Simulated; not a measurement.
# Timings for GaSi2NH6Cl2: HF and r²SCAN

GaSi2NH6Cl2 has 12 atoms, and is taken here as neutral and with spin multiplicity 1. A run at the r²SCAN-D4/def2-SVP level (148 basis functions) took 4.8 s, on 2 threads of an Arm Neoverse V1. Every run below took under ten seconds.

Neighbour distances include: Ga–Cl 2.07 to 2.31 Å, Ga–Si 2.85 Å, Ga–N 1.97 Å, Si–Cl 2.18 Å. Single points, run with an electronic-structure code. Hardware for each run: 2 threads of an Arm Neoverse V1.

| Method | Basis | Energy (hartree) | HOMO–LUMO gap (eV) | Wall time | Notes |
| --- | --- | --- | --- | --- | --- |
| r²SCAN-D4 | def2-SVP (148 functions) | −3481.84862 | 4.90 | 4.8 s | no search from other starts |
| HF | STO-3G (65 functions) | −3438.67398 | – | 0.64 s |  |

No cost ratio is given, since the runs differ in settings.

The r²SCAN-D4/def2-SVP run was launched with `dft run input.yaml --threads 2 --pin off --max-ram 6090MiB --events-out events.jsonl --progress --plain --runs-dir runs`.

Each time is the wall time of a single run on a shared host, where other jobs can slow it. The program was a development build of December 2026, and later builds may differ in speed. Unless noted, its times include a search for a lower state from other starts. The results hold for the settings shown, and need not be converged.
